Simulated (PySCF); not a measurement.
# How long does PBE0 take for C6H6F3N?

C6H6F3N (SMILES C#CC(NC)C(F)=C(F)F) has 16 atoms, and is taken here as neutral and with spin multiplicity 1. An NMR calculation at the PBE0/pcSseg-1 level (200 basis functions) needed 17 s in PySCF, on 1 thread of an AMD EPYC 9R45 (Zen 5). Every run below took under a minute.

Neighbour distances include: C–F 1.32 to 1.34 Å, C–N 1.45 to 1.46 Å, C–C 1.20 to 1.51 Å, N–H 1.02 Å. NMR calculations with field gradients, run with PySCF 2.14.0 (with in-house routines). Settings: density fitting. Hardware for each run: 1 thread of an AMD EPYC 9R45 (Zen 5).

| Method | Basis | Mean C shielding (ppm) | Mean H shielding (ppm) | HOMO–LUMO gap (eV) | Wall time |
| --- | --- | --- | --- | --- | --- |
| CAM-B3LYP | pcseg-1 (170 functions) | 101.6 | 29.47 | 9.64 | 18 s |
| PBE0 | pcSseg-1 (200 functions) | 92.1 | 29.28 | 7.09 | 17 s |

No ratio is drawn from the two times, since the runs differ in settings.

Each time is the wall time of a single run on a shared host, where other jobs can slow it. Results belong to these settings; their convergence is not shown here.
